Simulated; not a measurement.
The cost of calculations on C2H9BN2Si

C2H9BN2Si (SMILES CC#[N+][BH2-]N[SiH3]) has 15 atoms, and is taken here as neutral and with spin multiplicity 1. A run at the r²SCAN-D4/def2-SVP level (133 basis functions) finished in 1.6 s, on 4 threads of an Arm Neoverse V1. Every run below took under ten seconds.

Neighbour distances include: Si–N 1.71 Å, C–N 1.15 Å, C–C 1.43 Å, B–N 1.50 to 1.53 Å. Single points, computed with an electronic-structure code. Each run used 4 threads of an Arm Neoverse V1.

Method     Basis                     Energy (hartree)  Wall time  Notes
r²SCAN-D4  def2-SVP (133 functions)  −505.07283        1.6 s      no search from other starts
HF         STO-3G (43 functions)     −497.50402        0.16 s

No cost ratio is given, since the runs differ in settings.

The r²SCAN-D4/def2-SVP run was launched with:
    dft run input.yaml --threads 4 --pin off --max-ram 7830MiB --events-out events.jsonl --progress --plain --runs-dir runs

Times are wall-clock times, each measured once on a host shared with other jobs, which makes it rough. The program was a development build of December 2026, and later builds may differ in speed. Unless noted, its times include a search for a lower state from other starts. Results belong to these settings; their convergence is not shown here.
